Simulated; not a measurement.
# How long does r²SCAN take for C4H5BrO2?

C4H5BrO2 (SMILES BrCC1OC=CO1) has 12 atoms, and is taken here as neutral and with spin multiplicity 1. A run at the r²SCAN-D4/def2-SVP level (141 basis functions) took 1.6 s, on 4 threads of an Arm Neoverse V2. Every run below took under ten seconds.

Neighbour distances: C–Br 1.94 Å, C–O 1.38 to 1.41 Å, C–C 1.32 to 1.53 Å, C–H 1.07 to 1.11 Å. Single points, computed with an electronic-structure code. Each one ran with 4 threads of an Arm Neoverse V2.

| Method | Basis | Energy (hartree) | Wall time | Notes |
| --- | --- | --- | --- | --- |
| r²SCAN-D4 | def2-SVP (141 functions) | −2879.27586 | 1.6 s | no search from other starts |
| HF | STO-3G (53 functions) | −2844.86456 | 0.18 s |  |

No cost ratio is given, since the runs differ in settings.

The r²SCAN-D4/def2-SVP run was launched with `dft run input.yaml --threads 4 --pin off --max-ram 7830MiB --events-out events.jsonl --progress --plain --runs-dir runs`.

Each time is the wall time of a single run on a shared host, where other jobs can slow it. The times of the program are those of a development build of December 2026. Unless noted, its times include a search for a lower state from other starts. Results belong to these settings; their convergence is not shown here.
